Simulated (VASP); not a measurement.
# Timings for Li4NO: PBE and r²SCAN

The system is a crystal of composition Li4NO. A run at the r²SCAN level (6 atoms, 6×6×4 k mesh) took 2.9 min in VASP, with 1 MPI rank on an Intel Xeon Platinum 8259CL (Cascade Lake).

Cell: 6 atoms, space group P4/mmm, edges of 3.313, 3.313 and 4.937 Å, angles of 90°, 9.03 Å³ per atom. Single points with forces and stress, computed with VASP 6.6.1. Settings: no spin polarisation.

| Method | Basis | k mesh | Gap (eV) | Pressure (GPa) | Largest force (eV/Å) | Wall time | Hardware | Notes |
| --- | --- | --- | --- | --- | --- | --- | --- | --- |
| PBE | PAW (Li_sv, N, O), 520 eV | 13×13×9 | none | – | 0.004 | 1.8 min | 1 MPI rank, Intel Xeon Platinum 8259CL (Cascade Lake) | also fields on a grid |
| r²SCAN | PAW (Li_sv, N, O), 830 eV | 6×6×4 | none | −4.0 | 0.024 | 2.9 min | 1 MPI rank, Intel Xeon Platinum 8259CL (Cascade Lake) | also fields on a grid |
| r²SCAN | PAW (Li_sv, N, O), 830 eV | 10×10×8 | none | −4.2 | 0.067 | 11 min | 1 MPI rank, AMD EPYC (Zen 5) |  |

No ratio to PBE is drawn for r²SCAN (6×6×4 mesh) or r²SCAN (10×10×8 mesh), since the runs differ in hardware or settings. The times of r²SCAN (6×6×4 mesh) and r²SCAN (10×10×8 mesh) include a first step with PBE, which took 40 s and 1.8 min.

Each step of the r²SCAN (6×6×4 mesh) run was launched with `mpirun -np 1 vasp_std > vasp.out`.

Each time is the wall time of a single run on a host shared with other jobs, which makes it rough. Results belong to these settings; their convergence is not shown here.
